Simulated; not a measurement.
# What r²SCAN and MP2 cost for CH2BFO

CH2BFO (SMILES O[B+][CH]F) has 6 atoms, and is taken here with a charge of +1 and with spin multiplicity 2. A run at the MP2/def2-TZVPP level (152 basis functions) needed 3.6 s, on 1 thread of an Arm Neoverse V1.

Neighbour distances include: C–F 1.30 Å, B–O 1.25 Å, B–C 1.49 Å, O–H 0.97 Å. Single points, computed with an electronic-structure code. Settings: unrestricted. Each one ran with 1 thread of an Arm Neoverse V1.

| Method | Basis | Energy (hartree) | Correlation energy (hartree) | Wall time | Notes |
| --- | --- | --- | --- | --- | --- |
| PBE0 | def2-TZVPD (172 functions) | −238.73500 | – | 7.8 s | also forces |
| MP2 | def2-TZVPP (152 functions) | −238.51221 | −0.68337 | 3.6 s | 4 frozen orbitals |
| CCSD(T) | def2-SVP (66 functions) | −238.11307 | −0.57581 | 7.5 s | 4 frozen orbitals |

No ratio to PBE0/def2-TZVPD is drawn for MP2/def2-TZVPP or CCSD(T)/def2-SVP, since the runs differ in settings.

Another geometry was used too. Neighbour distances include: C–F 1.30 Å, B–O 1.21 Å, B–C 1.48 Å, O–H 0.96 Å. Single point, computed with an electronic-structure code. Settings: def2-SVP (66 functions); unrestricted; no search from other starts. r²SCAN-D4 took 2.6 s on 1 thread of an Arm Neoverse V1. Result: energy −238.58852 hartree.

The MP2/def2-TZVPP run was launched with `dft run input.yaml --threads 1 --pin off --max-ram 2610MiB --events-out events.jsonl --progress --plain --runs-dir runs`.

Each time is the wall time of a single run on a host shared with other jobs, which makes it rough. The times of the program are those of a development build of December 2026. Unless noted, its times include a search for a lower state from other starts. The results hold for the settings shown, and need not be converged.
